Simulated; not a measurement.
CH5FSeSi at 11 levels of theory: results, times and hardware

CH5FSeSi (SMILES FC[SiH2][SeH]) has 9 atoms, and is taken here as neutral and with spin multiplicity 1. A run at the CCSD(T)/def2-TZVPP level (222 basis functions) took 2.1 min, on 4 threads of an Arm Neoverse V1. Every run below took under five minutes.

Neighbour distances include: Si–Se 2.27 Å, Si–C 1.89 Å, C–F 1.39 Å, Se–H 1.47 Å. Single points, computed with an electronic-structure code. Hardware for each run: 4 threads of an Arm Neoverse V1.

Method     Basis                       Energy (hartree)  Correlation energy (hartree)  HOMO–LUMO gap (eV)  Dipole (D)  Wall time  Notes
LDA        def2-TZVPP (222 functions)  −2826.47340       –                             5.07                –           1.1 s
BLYP-D4    def2-TZVPP (222 functions)  −2832.09873       –                             4.99                –           1.9 s
B97M-V     def2-TZVPP (222 functions)  −2831.53609       –                             5.62                –           9.0 s
r²SCAN-D4  def2-TZVPP (222 functions)  −2831.98288       –                             5.68                2.11        4.3 s      also forces
BHLYP-D4   def2-TZVPP (222 functions)  −2832.01954       –                             8.97                –           2.9 s
HSE06-D4   def2-TZVPP (222 functions)  −2831.52975       –                             6.36                –           3.0 s
PBE0-D4    def2-TZVPP (222 functions)  −2831.54031       –                             7.13                –           2.9 s
PBE-QIDH   def2-TZVPP (222 functions)  −2831.11476       –                             –                   –           5.5 s      16 frozen orbitals
MP2        def2-QZVPP (423 functions)  −2830.31143       −1.16836                      –                   –           19 s       16 frozen orbitals
RPA@PBE    def2-TZVPP (222 functions)  −2830.34652       −1.32500                      –                   –           4.3 s      16 frozen orbitals
CCSD(T)    def2-TZVPP (222 functions)  −2829.96620       −0.88584                      –                   –           2.1 min    16 frozen orbitals

With matching settings and hardware, PBE-QIDH/def2-TZVPP took about 4.8 times as long as LDA/def2-TZVPP, RPA@PBE/def2-TZVPP about 3.7 times and CCSD(T)/def2-TZVPP about 110 times. No ratio to LDA/def2-TZVPP is drawn for r²SCAN-D4/def2-TZVPP or MP2/def2-QZVPP, since the runs differ in settings.

The CCSD(T)/def2-TZVPP run was launched with:
    dft run in.yaml --threads 4 --pin off --events-out ev --progress --plain --max-ram 10444MiB

Times are wall-clock times, each measured once on a host shared with other jobs, which makes it rough. The program was a development build of December 2026, and later builds may differ in speed. Unless noted, its times include a search for a lower state from other starts. Results belong to these settings; their convergence is not shown here.
